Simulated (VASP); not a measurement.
What PBE and HSE06 cost for FrBr

The system is a crystal of composition FrBr. A run at the HSE06 level (2 atoms, 4×4×4 k mesh) needed 11 min in VASP, with 1 MPI rank on an Intel Xeon.

Cell: 2 atoms, space group F-43m, edges of 5.909 Å, angles of 60°, 72.94 Å³ per atom. Single points, computed with VASP 6.6.1. Settings: no spin polarisation.

Method  Basis                    k mesh  Gap (eV)  Pressure (GPa)  Wall time  Hardware                      Notes
PBE     PAW (Br, Fr_sv), 500 eV  4×4×4   3.63      0.0             18 s       1 MPI rank, Intel Xeon
r²SCAN  PAW (Br, Fr_sv), 550 eV  6×6×6   4.21      −0.1            2.9 min    1 MPI rank, AMD EPYC (Zen 5)
HSE06   PAW (Br, Fr_sv), 400 eV  4×4×4   4.68      −0.1            11 min     1 MPI rank, Intel Xeon        also fields on a grid

No ratio to PBE is drawn for r²SCAN or HSE06, since the runs differ in hardware or settings. The times of r²SCAN and HSE06 include a first step with PBE, which took 40 s and 16 s.

Each step of the HSE06 run was launched with:
    mpirun -np 1 vasp_std > vasp.out

Times are wall-clock times, each measured once on a host shared with other jobs, which makes it rough. Gaps are read on the k mesh, which can miss the band edges. Results belong to these settings; their convergence is not shown here.
